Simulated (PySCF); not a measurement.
PbHO: results and run times by method

PbHO has 3 atoms, and is taken here with a charge of +1 and with spin multiplicity 1. A run at the PBE0 level (45 basis functions) finished in 0.70 s in PySCF, on 2 threads of an Arm Neoverse V1, building on an earlier run. Every run below took under ten seconds.

Neighbour distances: Pb–O 1.99 Å, O–H 0.97 Å. Single points with forces, run with PySCF 2.14.0. Settings: Pb def2-SVP with ECP60, O def2-SVP, H def2-SVP (45 functions); density fitting; started from an earlier run. Each run used 2 threads of an Arm Neoverse V1.

Method  Energy (hartree)  HOMO–LUMO gap (eV)  Wall time
HF      −266.98822        12.64               0.30 s
PBE0    −268.30493        6.11                0.70 s
TPSSh   −268.32782        4.97                1.0 s
ωB97X   −268.40057        10.49               0.90 s

No ratio to HF is drawn for PBE0, TPSSh or ωB97X, because of a start from an earlier run.

The PBE0 run was launched with:
    OMP_NUM_THREADS=2 python run.py

Each time is the wall time of a single run on a shared host, where other jobs can slow it. The results hold for the settings shown, and need not be converged.
